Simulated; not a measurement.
# What PBE and CCSD(T) cost for ZnSiH2S2F4

ZnSiH2S2F4 has 10 atoms, and is taken here as neutral and with spin multiplicity 1. A run at the CCSD(T)/def2-TZVPP level (342 basis functions) finished in 10 s, on one NVIDIA H100 GPU and 4 threads of an AMD EPYC 7R13 (Zen 3). Every run below took under a minute.

Neighbour distances include: Zn–S 2.16 to 2.55 Å, Zn–F 1.89 Å, Si–S 2.09 Å, Si–F 1.57 to 1.58 Å. The geometry comes from a search for a transition state. Single points, run with an electronic-structure code.

| Method | Basis | Energy (hartree) | Correlation energy (hartree) | HOMO–LUMO gap (eV) | Wall time | Hardware | Notes |
| --- | --- | --- | --- | --- | --- | --- | --- |
| LDA | def2-TZVPP (342 functions) | −3257.08056 | – | – | 2.0 s | 1 × NVIDIA H100 + 4 threads, AMD EPYC 7R13 (Zen 3) |  |
| PBE-D4 | def2-TZVPP (342 functions) | −3265.26011 | – | – | 2.0 s | 1 × NVIDIA H100 + 4 threads, AMD EPYC 7R13 (Zen 3) |  |
| B97M-V | def2-TZVPP (342 functions) | −3265.60719 | – | – | 2.7 s | 1 × NVIDIA H100 + 4 threads, AMD EPYC 7R13 (Zen 3) |  |
| r²SCAN-D4 | def2-TZVPP (342 functions) | −3266.14149 | – | – | 2.2 s | 1 × NVIDIA H100 + 4 threads, AMD EPYC 7R13 (Zen 3) |  |
| HF | STO-3G (67 functions) | −3222.55835 | – | – | 6.0 s | 4 threads, AMD EPYC 7R13 (Zen 3) |  |
| B3LYP-D4 | def2-TZVPP (342 functions) | −3266.50082 | – | – | 2.0 s | 1 × NVIDIA H100 + 4 threads, AMD EPYC 7R13 (Zen 3) |  |
| PBE0-D4 | def2-TZVPP (342 functions) | −3265.36507 | – | 6.33 | 2.0 s | 1 × NVIDIA H100 + 4 threads, AMD EPYC 7R13 (Zen 3) |  |
| ωB97M-V | def2-TZVPP (342 functions) | −3266.13770 | – | – | 2.7 s | 1 × NVIDIA H100 + 4 threads, AMD EPYC 7R13 (Zen 3) |  |
| PBE-QIDH | def2-TZVPP (342 functions) | −3264.81489 | – | – | 2.5 s | 1 × NVIDIA H100 + 4 threads, AMD EPYC 7R13 (Zen 3) | 28 frozen orbitals |
| MP2 | def2-QZVPP (598 functions) | −3263.50268 | −2.16215 | – | 3.3 s | 1 × NVIDIA H100 + 4 threads, AMD EPYC 7R13 (Zen 3) | 28 frozen orbitals |
| RPA@PBE | def2-TZVPP (342 functions) | −3264.00627 | −2.90137 | – | 3.2 s | 1 × NVIDIA H100 + 4 threads, AMD EPYC 7R13 (Zen 3) | 28 frozen orbitals |
| CCSD(T) | def2-TZVPP (342 functions) | −3263.28065 | −2.03470 | – | 10 s | 1 × NVIDIA H100 + 4 threads, AMD EPYC 7R13 (Zen 3) | 28 frozen orbitals |

No ratio to PBE-D4/def2-TZVPP is drawn for the higher levels, because of different settings or a GPU on a shared host. A busy host probably lengthened the run of HF/STO-3G.

The CCSD(T)/def2-TZVPP run was launched with `dft run in.yaml --threads 4 --pin off --events-out ev --progress --plain --max-ram 46080MiB --backend cuda --devices 0, --max-vram 37GiB`.

Each time is the wall time of a single run on a shared host, where other jobs can slow it. Other jobs may have used the GPU too. The program was a development build of December 2026, and later builds may differ in speed. Unless noted, its times include a search for a lower state from other starts. Results belong to these settings; their convergence is not shown here.
